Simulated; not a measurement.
# The cost of calculations on LiAgF3

The system is a crystal of composition LiAgF3. A run at the r²SCAN level (10 atoms, 6×6×6 k mesh) needed 4.4 min, on 1 thread of an Arm Neoverse N1. Every run below took under ten minutes.

Starting cell: 10 atoms, space group P6_322, edges of 5.337, 5.337 and 5.055 Å, angles of 90°, 90° and 120°, 12.47 Å³ per atom. Relaxation of cell and atoms, computed with an electronic-structure code. Further output: populations. Settings: plane waves to 420 eV with PAW; a 6×6×6 k mesh; spin-polarised. PBE took 5.4 min on 1 thread of an Arm Neoverse N1. Result: relaxed volume 12.43 Å³/atom, no gap, net moment 1.99 μB.

Another cell: 10 atoms, space group P6_322, edges of 5.340, 5.340 and 5.033 Å, angles of 90°, 90° and 120°, 12.43 Å³ per atom. Single point with forces, stress and populations, computed with an electronic-structure code. Settings: plane waves to 500 eV with PAW; a 6×6×6 k mesh; spin-polarised. r²SCAN took 4.4 min on 1 thread of an Arm Neoverse N1. Result: no gap, pressure −4.2 GPa, largest force 0.077 eV/Å, net moment 2.00 μB.

The r²SCAN run was launched with `dft run input.yaml --threads 1 --pin off --max-ram 2560MiB --backend cpu --events-out ev --progress --plain --runs-dir out`.

Each time is the wall time of a single run on a shared host, where other jobs can slow it. The times of the program are those of a development build of December 2026. With spin, its times can include a search for a lower state. Some runs may not have reached the lowest state. The results hold for the settings shown, and need not be converged.
